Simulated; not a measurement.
C3H4Al: results and run times by method

C3H4Al (SMILES [CH-]=C=[CH][AlH2]) has 8 atoms, and is taken here with a charge of −1 and with spin multiplicity 1. A run at the r²SCAN-D4/def2-SVPD level (116 basis functions) needed 2.8 s, on 2 threads of an Intel Xeon at 2.5 GHz (Skylake/Cascade Lake). Every run below took under ten seconds.

Neighbour distances: Al–C 1.89 Å, C–C 1.22 to 1.40 Å, Al–H 1.60 to 1.62 Å, C–H 1.06 to 1.11 Å. Single points, computed with an electronic-structure code. Hardware for each run: 2 threads of an Intel Xeon at 2.5 GHz (Skylake/Cascade Lake).

Method     Basis                      Energy (hartree)  HOMO–LUMO gap (eV)  Wall time  Notes
r²SCAN-D4  def2-SVPD (116 functions)  −358.79527        1.45                2.8 s      no search from other starts
HF         STO-3G (28 functions)      −353.21236        –                   0.29 s

No cost ratio is given, since the runs differ in settings. The highest filled level lies above zero in at least one run, where the extra charge is then held only by the finite basis.

The r²SCAN-D4/def2-SVPD run was launched with:
    dft run input.yaml --threads 2 --pin off --max-ram 4350MiB --events-out events.jsonl --progress --plain --runs-dir runs

Times are wall-clock times, each measured once on a shared host, where other jobs can slow it. The times of the program are those of a development build of December 2026. Unless noted, its times include a search for a lower state from other starts. The results hold for the settings shown, and need not be converged.
